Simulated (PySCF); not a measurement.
# What KT3 and PBE0 cost for C5H11NS

C5H11NS (SMILES CN=CC(C)SC) has 18 atoms, and is taken here as neutral and with spin multiplicity 1. An NMR calculation at the PBE0/pcSseg-1 level (181 basis functions) needed 22 s in PySCF, on 1 thread of an Arm Neoverse V1. Every run below took under a minute.

Neighbour distances: C–S 1.81 to 1.85 Å, C–N 1.25 to 1.44 Å, C–C 1.50 to 1.52 Å, C–H 1.08 to 1.09 Å. NMR calculations, run with PySCF 2.14.0 (with in-house routines). Settings: pcSseg-1 (181 functions); density fitting. Hardware for each run: 1 thread of an Arm Neoverse V1.

| Method | Mean C shielding (ppm) | Mean H shielding (ppm) | HOMO–LUMO gap (eV) | Wall time | Notes |
| --- | --- | --- | --- | --- | --- |
| KT3 | 128.7 | 28.87 | 3.99 | 14 s | continuum solvent, acetonitrile |
| PBE0 | 128.9 | 28.96 | 6.07 | 22 s |  |
| ωB97X | 131.9 | 29.11 | 10.66 | 34 s | also field gradients |

No ratio to KT3 is drawn for PBE0 or ωB97X, since the runs differ in settings.

Times are wall-clock times, each measured once on a host shared with other jobs, which makes it rough. Results belong to these settings; their convergence is not shown here.
